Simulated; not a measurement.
# How long does CCSD(T) take for CH2AlClF?

CH2AlClF (SMILES F[CH-][AlH][Cl]) has 6 atoms, and is taken here with a charge of −1 and with spin multiplicity 1. A run at the CCSD(T)/def2-TZVPPD level (210 basis functions) needed 55 s, on 2 threads of an Intel Xeon Platinum 8375C (Ice Lake). Every run below took under a minute.

Neighbour distances include: Al–Cl 2.19 Å, Al–C 1.83 Å, C–F 1.41 Å, Al–H 1.60 Å. Single points, run with an electronic-structure code. Settings: def2-TZVPPD (210 functions). Each one ran with 2 threads of an Intel Xeon Platinum 8375C (Ice Lake).

| Method | Energy (hartree) | Correlation energy (hartree) | HOMO–LUMO gap (eV) | Wall time | Notes |
| --- | --- | --- | --- | --- | --- |
| PBE-D4 | −841.45507 | – | – | 2.2 s |  |
| r²SCAN-D4 | −841.79900 | – | – | 4.3 s |  |
| B3LYP-D4 | −841.97084 | – | – | 3.2 s |  |
| PBE0-D4 | −841.51175 | – | 3.38 | 2.7 s |  |
| ωB97M-V | −841.83820 | – | – | 8.5 s |  |
| CCSD(T) | −840.76202 | −0.76623 | – | 55 s | 12 frozen orbitals |

On like hardware and at like settings, r²SCAN-D4 took about 2.0 times as long as PBE-D4, ωB97M-V about 3.9 times and CCSD(T) about 25 times. The highest filled level lies above zero in at least one run, where the extra charge is then held only by the finite basis.

Neighbour distances at the start include: Al–Cl 2.11 Å, Al–C 1.93 Å, C–F 1.45 Å, Al–H 1.63 Å. Geometry optimisations, computed with an electronic-structure code.

| Method | Basis | Energy (hartree) | Wall time | Hardware |
| --- | --- | --- | --- | --- |
| r²SCAN | def2-mTZVP (88 functions) | −841.77739 | 22 s | 2 threads, Arm Neoverse V2 |
| PBE0-D4 | def2-TZVPD (184 functions) | −841.51109 | 40 s | 2 threads, Intel Xeon Platinum 8375C (Ice Lake) |

No cost ratio is given, since the runs differ in hardware and settings.

The CCSD(T)/def2-TZVPPD run was launched with `dft run in.yaml --threads 2 --pin off --events-out ev --progress --plain --max-ram 4352MiB`.

Times are wall-clock times, each measured once on a shared host, where other jobs can slow it. The program was a development build of December 2026, and later builds may differ in speed. Unless noted, its times include a search for a lower state from other starts. Results belong to these settings; their convergence is not shown here.
